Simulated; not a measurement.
# Ga16P15N: results and run times by method

The system is a periodic cell of composition Ga16P15N. A run at the r²SCAN level (64 atoms, 1×1×1 shifted k mesh) finished in 7.1 s, on one NVIDIA GB300 GPU and 8 threads of an Arm Neoverse V2.

Cell: 64 atoms, space group Cmc2_1, edges of 10.755 Å, angles of 90°, 19.44 Å³ per atom. Single point with forces, populations and analysis of states, computed with an electronic-structure code. Settings: plane waves to 500 eV with PAW; a 1×1×1 shifted k mesh; no spin polarisation; symmetry off. r²SCAN took 7.1 s on one NVIDIA GB300 GPU and 8 threads of an Arm Neoverse V2. Result: gap 2.05 eV, largest force 0.039 eV/Å.

Starting cell: 64 atoms, space group P1, edges of 10.764 Å, angles of 90°, 19.49 Å³ per atom. Relaxation of the atoms and part of the cell, computed with an electronic-structure code. Further output: populations. Settings: plane waves to 420 eV with PAW; a 1×1×1 shifted k mesh; no spin polarisation; symmetry off. PBEsol took 9.2 s on one NVIDIA GB300 GPU and 8 threads of an Arm Neoverse V2. Result: relaxed volume 19.44 Å³/atom, gap 1.65 eV.

The r²SCAN run was launched with `dft run in.yaml --threads 8 --pin off --max-ram 118750MiB --runs-dir r --events-out ev --progress --plain --backend cuda --devices 0,`.

Times are wall-clock times, each measured once on a shared host, where other jobs can slow it. Other jobs may have used the GPU too. The program was a development build of December 2026, and later builds may differ in speed. Gaps are read on the k mesh, which can miss the band edges. The results hold for the settings shown, and need not be converged.
